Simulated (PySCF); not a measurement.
# C5H7Cl: results and run times by method

C5H7Cl (SMILES C=C1CCC1Cl) has 13 atoms, and is taken here as neutral and with spin multiplicity 1. An NMR calculation at the PBE0/pcSseg-1 level (144 basis functions) took 14 s in PySCF, on 1 thread of an Arm Neoverse V2. Every run below took under a minute.

Neighbour distances: C–Cl 1.78 Å, C–C 1.32 to 1.54 Å, C–H 1.08 to 1.09 Å. NMR calculations, computed with PySCF 2.14.0 (with in-house routines). Settings: density fitting. Hardware for each run: 1 thread of an Arm Neoverse V2.
- PBE (pcSseg-0, 72 functions; continuum solvent, cyclohexane): 4.6 s; mean C shielding 110.2 ppm, mean H shielding 29.31 ppm, HOMO–LUMO gap 5.03 eV
- PBE0 (pcSseg-1, 144 functions; also field gradients): 14 s; mean C shielding 107.1 ppm, mean H shielding 27.94 ppm, HOMO–LUMO gap 6.99 eV

No ratio is drawn from the two times, since the runs differ in settings.

Times are wall-clock times, each measured once on a host shared with other jobs, which makes it rough. Results belong to these settings; their convergence is not shown here.
